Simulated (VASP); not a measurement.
# CoSi3 at 2 levels of theory: results, times and hardware

The system is a crystal of composition CoSi3. A run at the r²SCAN level (4 atoms, 14×14×6 k mesh) finished in 37 min in VASP, with 1 MPI rank on an AMD EPYC (Zen 3).

Cell: 4 atoms, space group P4/mmm, edges of 2.698, 2.698 and 6.893 Å, angles of 90°, 12.55 Å³ per atom. Single points with forces, stress and populations, run with VASP 6.6.1. Settings: a 14×14×6 k mesh; spin-polarised.
- PBE (plane waves to 600 eV with PAW (Co, Si); also fields on a grid): 4.2 min with 1 MPI rank on an Intel Xeon; no gap, pressure 0.0 GPa, largest force 0.018 eV/Å
- r²SCAN (plane waves to 660 eV with PAW (Co, Si)): 37 min with 1 MPI rank on an AMD EPYC (Zen 3); no gap, pressure −5.7 GPa, largest force 0.127 eV/Å

No cost ratio is given, since the runs differ in hardware and settings. The time of r²SCAN includes a first step with PBE, which took 7.8 min.

Each step of the r²SCAN run was launched with `mpirun -np 1 vasp_std > vasp.out`.

Each time is the wall time of a single run on a shared host, where other jobs can slow it. The results hold for the settings shown, and need not be converged.
